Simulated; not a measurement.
What PBE and r²SCAN cost for Yb2Cu2Ga2Si

The system is a crystal of composition Yb2Cu2Ga2Si. A run at the r²SCAN level (7 atoms, 12×12×4 k mesh) finished in 58 s, on 1 thread of an Intel Xeon 6975P-C (Granite Rapids). Every run below took under a minute.

Cell: 7 atoms, space group P-3m1, edges of 4.514, 4.514 and 7.639 Å, angles of 90°, 90° and 120°, 19.25 Å³ per atom. Single points with forces and stress, computed with an electronic-structure code. Settings: no spin polarisation. Each run used 1 thread of an Intel Xeon 6975P-C (Granite Rapids).

Method  Basis        k mesh   Gap (eV)  Pressure (GPa)  Largest force (eV/Å)  Wall time
PBE     PAW, 420 eV  6×6×4    none      0.0             0.018                 8.9 s
r²SCAN  PAW, 500 eV  12×12×4  none      −2.1            0.111                 58 s

No cost ratio is given, since the runs differ in settings.

The r²SCAN run was launched with:
    dft run input.yaml --threads 1 --pin off --max-ram 2560MiB --backend cpu --events-out ev --progress --plain --runs-dir out

Times are wall-clock times, each measured once on a shared host, where other jobs can slow it. The times of the program are those of a development build of December 2026. Results belong to these settings; their convergence is not shown here.
